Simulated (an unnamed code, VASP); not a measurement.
# The cost of calculations on Ag2ZnGeSe4

The system is a crystal of composition Ag2ZnGeSe4. A run at the r²SCAN level (8 atoms, 6×6×6 k mesh) finished in 57 s in the unnamed code, on 2 threads of an Arm Neoverse V1.

Cell: 8 atoms, space group I-42m, edges of 7.430 Å, angles of 135.5°, 135.5° and 64.8°, 24.84 Å³ per atom. Single points with forces and stress, run with the unnamed code. Settings: a 6×6×6 k mesh; no spin polarisation. Hardware for each run: 2 threads of an Arm Neoverse V1.
- PBE (plane waves to 420 eV with PAW; also bands on a path): 37 s; no gap, pressure 1.9 GPa, largest force 0.249 eV/Å
- r²SCAN (plane waves to 500 eV with PAW): 57 s; gap 0.22 eV, pressure 0.0 GPa, largest force 0.003 eV/Å

No cost ratio is given, since the runs differ in settings.

Starting cell: 8 atoms, space group I-42m, edges of 7.296 Å, angles of 134.6°, 134.6° and 66.1°, 24.23 Å³ per atom. Relaxation of cell and atoms, computed with VASP 6.6.1. Settings: plane waves to 550 eV with PAW (Ag, Ge_d, Se, Zn); a 6×6×6 k mesh; no spin polarisation; r²SCAN+rVV10. Result: relaxed volume 24.47 Å³/atom, gap 0.18 eV.

The r²SCAN run was launched with `dft run input.yaml --threads 2 --pin off --max-ram 3686MiB --backend cpu --events-out ev --progress --plain --runs-dir out`.

Each time is the wall time of a single run on a host shared with other jobs, which makes it rough. The unnamed code was a development build of December 2026, and later builds may differ in speed. Gaps are read on the k mesh, which can miss the band edges. Results belong to these settings; their convergence is not shown here.
